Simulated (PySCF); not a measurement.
# How long does PBE0 take for C4H5B?

C4H5B (SMILES [BH-]1C=CC=C1) has 10 atoms, and is taken here with a charge of −1 and with spin multiplicity 2. A run at the PBE0-D3(BJ)/ma-def2-TZVP level (205 basis functions) needed 14 s in PySCF, on 1 thread of an Arm Neoverse V1.

Neighbour distances: C–C 1.39 to 1.46 Å, B–C 1.56 Å, C–H 1.10 Å, B–H 1.23 Å. Single points, run with PySCF 2.14.0 (with in-house routines). Settings: ma-def2-TZVP (205 functions); unrestricted; density fitting. Each one ran with 1 thread of an Arm Neoverse V1.

| Method | Energy (hartree) | Wall time |
| --- | --- | --- |
| B97-2 | −180.25021 | 14 s |
| M06 | −180.17172 | 45 s |
| PBE0-D3(BJ) | −180.09696 | 14 s |

No ratio to B97-2 is drawn for M06, since the runs differ in settings. The highest filled level lies above zero in at least one run, where the extra charge is then held only by the finite basis.

Each time is the wall time of a single run on a shared host, where other jobs can slow it. Results belong to these settings; their convergence is not shown here.
